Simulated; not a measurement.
# How long does CCSD(T) take for CH3SSe?

CH3SSe has 6 atoms, and is taken here with a charge of −1 and with spin multiplicity 1. A run at the CCSD(T)/def2-TZVPPD level (196 basis functions) needed 69 s, on 2 threads of an AMD EPYC 7R13 (Zen 3).

Neighbour distances include: C–Se 1.91 Å, C–S 1.73 Å, Se–H 1.49 Å, S–H 1.39 Å. Single points, run with an electronic-structure code. Settings: def2-TZVPPD (196 functions). Hardware for each run: 2 threads of an AMD EPYC 7R13 (Zen 3).

| Method | Energy (hartree) | Correlation energy (hartree) | HOMO–LUMO gap (eV) | Wall time | Notes |
| --- | --- | --- | --- | --- | --- |
| PBE-D4 | −2839.08994 | – | – | 2.1 s |  |
| r²SCAN-D4 | −2839.60335 | – | – | 4.3 s |  |
| B3LYP-D4 | −2839.73217 | – | – | 3.6 s |  |
| PBE0-D4 | −2839.19834 | – | 3.50 | 2.9 s |  |
| ωB97M-V | −2839.48341 | – | – | 9.0 s |  |
| CCSD(T) | −2837.67112 | −0.70759 | – | 69 s | 15 frozen orbitals |

On like hardware and at like settings, r²SCAN-D4 took about 2.1 times as long as PBE-D4, ωB97M-V about 4.4 times and CCSD(T) about 34 times.

The CCSD(T) run was launched with `dft run in.yaml --threads 2 --pin off --events-out ev --progress --plain --max-ram 4352MiB`.

Each time is the wall time of a single run on a host shared with other jobs, which makes it rough. The program was a development build of December 2026, and later builds may differ in speed. Unless noted, its times include a search for a lower state from other starts. The results hold for the settings shown, and need not be converged.
